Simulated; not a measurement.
# SiH4Cl at 12 levels of theory: results, times and hardware

SiH4Cl has 6 atoms, and is taken here as neutral and with spin multiplicity 2. A run at the CCSD(T)/def2-TZVPP level (140 basis functions) took 22 s, on 2 threads of an Arm Neoverse V1. Every run below took under a minute.

Neighbour distances: Si–Cl 2.05 Å, Si–H 1.48 Å. No bond of normal length joins SiH3Cl and H, which come within 2.95 Å. Single points, computed with an electronic-structure code. Settings: unrestricted. Each run used 2 threads of an Arm Neoverse V1.

| Method | Basis | Energy (hartree) | Correlation energy (hartree) | Wall time | Notes |
| --- | --- | --- | --- | --- | --- |
| BLYP-D4 | def2-TZVPP (140 functions) | −752.04878 | – | 1.9 s |  |
| PBE-D4 | def2-TZVPP (140 functions) | −751.71199 | – | 1.9 s |  |
| B97M-V | def2-TZVPP (140 functions) | −751.86303 | – | 8.0 s |  |
| r²SCAN-D4 | def2-TZVPP (140 functions) | −751.99911 | – | 4.0 s |  |
| HF | STO-3G (22 functions) | −742.43810 | – | 0.10 s |  |
| B3LYP-D4 | def2-TZVPP (140 functions) | −752.10590 | – | 2.2 s |  |
| PBE0-D4 | def2-TZVPP (140 functions) | −751.78334 | – | 2.4 s |  |
| ωB97M-V | def2-TZVPP (140 functions) | −751.99582 | – | 7.5 s |  |
| B2PLYP | def2-TZVPP (140 functions) | −751.80216 | – | 2.9 s | 10 frozen orbitals |
| MP2 | def2-QZVPP (260 functions) | −751.12070 | −0.35130 | 6.5 s | 10 frozen orbitals |
| RPA@PBE | def2-TZVPP (140 functions) | −751.31976 | −0.60288 | 2.5 s | 10 frozen orbitals |
| CCSD(T) | def2-TZVPP (140 functions) | −751.11952 | −0.37247 | 22 s | 10 frozen orbitals |

No ratio to PBE-D4/def2-TZVPP is drawn for the higher levels, because of different settings or searches for a lower state.

The CCSD(T)/def2-TZVPP run was launched with `dft run in.yaml --threads 2 --pin off --events-out ev --progress --plain --max-ram 4352MiB`.

Each time is the wall time of a single run on a shared host, where other jobs can slow it. The times of the program are those of a development build of December 2026. Unless noted, its times include a search for a lower state from other starts. The results hold for the settings shown, and need not be converged.
